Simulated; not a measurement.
# C4H5GaN2 at 4 levels of theory: results, times and hardware

C4H5GaN2 (SMILES [CH3][Ga]([C]#N)[CH2]C#N) has 12 atoms, and is taken here as neutral and with spin multiplicity 1. A run at the CCSD(T)/def2-SVP level (141 basis functions) took 82 s, on 2 threads of an Intel Xeon at 2.5 GHz (Skylake/Cascade Lake). Every run below took under five minutes.

Neighbour distances: Ga–C 1.94 to 1.99 Å, C–N 1.17 Å, C–C 1.44 Å, C–H 1.10 Å. Single points, computed with an electronic-structure code. Each one ran with 2 threads of an Intel Xeon at 2.5 GHz (Skylake/Cascade Lake).

| Method | Basis | Energy (hartree) | Correlation energy (hartree) | HOMO–LUMO gap (eV) | Dipole (D) | Wall time | Notes |
| --- | --- | --- | --- | --- | --- | --- | --- |
| PBE0 | def2-SVPD (198 functions) | −2188.77436 | – | 6.21 | 0.77 | 21 s | also forces |
| MP2 | def2-TZVPP (304 functions) | −2187.87698 | −1.24126 | – | – | 37 s | 15 frozen orbitals |
| CCSD(T) | def2-SVP (141 functions) | −2187.19647 | −1.11397 | – | – | 82 s | 15 frozen orbitals |

No ratio to PBE0/def2-SVPD is drawn for MP2/def2-TZVPP or CCSD(T)/def2-SVP, since the runs differ in settings.

Another geometry was used too. Neighbour distances: Ga–C 2.02 to 2.08 Å, C–N 1.15 Å, C–C 1.42 Å, C–H 1.09 to 1.10 Å. Single point, computed with an electronic-structure code. Settings: def2-SVP (141 functions); no search from other starts. r²SCAN-D4 took 9.1 s on 2 threads of an Intel Xeon at 2.5 GHz (Skylake/Cascade Lake). Result: energy −2189.15618 hartree, HOMO–LUMO gap 4.49 eV.

The CCSD(T)/def2-SVP run was launched with `dft run input.yaml --threads 2 --pin off --max-ram 5220MiB --events-out events.jsonl --progress --plain --runs-dir runs`.

Times are wall-clock times, each measured once on a host shared with other jobs, which makes it rough. The program was a development build of December 2026, and later builds may differ in speed. Unless noted, its times include a search for a lower state from other starts. The results hold for the settings shown, and need not be converged.
